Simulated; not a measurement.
# What PBE and r²SCAN cost for TaGa2

The system is a crystal of composition TaGa2. A run at the r²SCAN level (3 atoms, 16×16×8 k mesh) took 3.3 min, on 1 thread of an Intel Xeon at 2.5 GHz (Skylake/Cascade Lake). Every run below took under five minutes.

Cell: 3 atoms, space group P4/mmm, edges of 2.829, 2.829 and 6.608 Å, angles of 90°, 17.63 Å³ per atom. Single points with forces, stress, bands on a path, DOS, Bader charges and populations, computed with an electronic-structure code. Settings: a 16×16×8 k mesh; no spin polarisation. Each run used 1 thread of an Intel Xeon at 2.5 GHz (Skylake/Cascade Lake).

| Method | Basis | Gap (eV) | Pressure (GPa) | Wall time | Notes |
| --- | --- | --- | --- | --- | --- |
| PBE | PAW, 420 eV | none | 0.0 | 2.1 min |  |
| r²SCAN | PAW, 500 eV | none | −3.2 | 3.3 min | also fields on a grid |

No ratio is drawn from the two times, since the runs differ in settings.

The r²SCAN run was launched with `dft run input.yaml --threads 1 --pin off --max-ram 2560MiB --backend cpu --events-out ev --progress --plain --runs-dir out`.

Times are wall-clock times, each measured once on a shared host, where other jobs can slow it. The times of the program are those of a development build of December 2026. Results belong to these settings; their convergence is not shown here.
